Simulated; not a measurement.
# AlSiNH5OCl: results and run times by method

AlSiNH5OCl has 10 atoms, and is taken here with a charge of −1 and with spin multiplicity 2. A run at the B97/pcseg-2 level (232 basis functions) finished in 9.5 s, on 4 threads of an Intel Xeon at 2.8 GHz. Every run below took under a minute.

Neighbour distances include: Si–Cl 2.10 Å, Al–Si 2.44 Å, Si–N 1.71 Å, Al–O 1.70 Å. Single point, run with an electronic-structure code. Settings: 6-31++G** (132 functions); unrestricted. B97M-V took 45 s on 4 threads of an Intel Xeon at 2.8 GHz. Result: energy −1124.92485 hartree.

Another geometry was used too. Neighbour distances include: Si–Cl 2.63 Å, Si–N 2.13 Å, Al–O 2.13 Å, O–H 1.20 Å. No bond of normal length joins SiNH2Cl, AlHO, H and H, which come within 1.86 Å. The geometry need not be a minimum. Single point, computed with an electronic-structure code. Settings: pcseg-2 (232 functions); unrestricted; density fitting. B97 took 9.5 s on 4 threads of an Intel Xeon at 2.8 GHz. Result: energy −1124.94047 hartree.

The B97/pcseg-2 run was launched with `dft run in.yaml --threads 4 --pin off --events-out ev --progress --plain --max-ram 10444MiB`.

Each time is the wall time of a single run on a shared host, where other jobs can slow it. The times of the program are those of a development build of December 2026. Unless noted, its times include a search for a lower state from other starts. The results hold for the settings shown, and need not be converged.
